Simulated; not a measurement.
# The cost of calculations on C4H2BrClS

C4H2BrClS (SMILES Clc1sccc1Br) has 9 atoms, and is taken here as neutral and with spin multiplicity 1. A run at the CCSD(T)/def2-SVP level (134 basis functions) took 31 s, on 2 threads of an Arm Neoverse V2.

Neighbour distances include: C–Br 1.89 Å, C–Cl 1.72 Å, C–S 1.73 to 1.74 Å, C–C 1.37 to 1.43 Å. Single points, computed with an electronic-structure code. Each one ran with 2 threads of an Arm Neoverse V2.
- MP2 (def2-TZVPP, 284 functions; 23 frozen orbitals): 13 s; energy −3583.39616 hartree, correlation energy −1.27059 hartree
- CCSD(T) (def2-SVP, 134 functions; 23 frozen orbitals): 31 s; energy −3582.43055 hartree, correlation energy −1.09250 hartree

No cost ratio is given, since the runs differ in settings.

Another geometry was used too. Neighbour distances include: C–Br 1.88 Å, C–Cl 1.71 Å, C–S 1.72 to 1.73 Å, C–C 1.35 to 1.42 Å. Single point, run with an electronic-structure code. Settings: def2-SVP (134 functions); no search from other starts. r²SCAN-D4 took 2.9 s on 2 threads of an Arm Neoverse V2. Result: energy −3585.31448 hartree, HOMO–LUMO gap 4.37 eV.

The CCSD(T)/def2-SVP run was launched with `dft run input.yaml --threads 2 --pin off --max-ram 5220MiB --events-out events.jsonl --progress --plain --runs-dir runs`.

Times are wall-clock times, each measured once on a host shared with other jobs, which makes it rough. The times of the program are those of a development build of December 2026. Unless noted, its times include a search for a lower state from other starts. The results hold for the settings shown, and need not be converged.
